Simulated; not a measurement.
# CH3ClGaK: results and run times by method

CH3ClGaK (SMILES [CH3][Ga]1<-[Cl][K]1) has 7 atoms, and is taken here as neutral and with spin multiplicity 3, which need not be its ground state. A run at the CCSD(T)/def2-SVP level (103 basis functions) needed 28 s, on 2 threads of an Arm Neoverse V2. Every run below took under a minute.

Neighbour distances include: K–Ga 3.48 Å, Ga–Cl 2.34 Å, Ga–C 2.02 Å, K–Cl 2.96 Å. Single points, computed with an electronic-structure code. Settings: unrestricted. Hardware for each run: 2 threads of an Arm Neoverse V2.
- PBE0 (def2-TZVPD, 200 functions; also forces): 15 s; energy −3024.32511 hartree, dipole 6.28 D
- MP2 (def2-TZVPP, 196 functions; 20 frozen orbitals): 13 s; energy −3022.32905 hartree, correlation energy −0.73650 hartree
- CCSD(T) (def2-SVP, 103 functions; 20 frozen orbitals): 28 s; energy −3021.62976 hartree, correlation energy −0.56239 hartree

No ratio to PBE0/def2-TZVPD is drawn for MP2/def2-TZVPP or CCSD(T)/def2-SVP, since the runs differ in settings.

The CCSD(T)/def2-SVP run was launched with `dft run input.yaml --threads 2 --pin off --max-ram 4350MiB --events-out events.jsonl --progress --plain --runs-dir runs`.

Times are wall-clock times, each measured once on a shared host, where other jobs can slow it. The times of the program are those of a development build of December 2026. Unless noted, its times include a search for a lower state from other starts. Results belong to these settings; their convergence is not shown here.
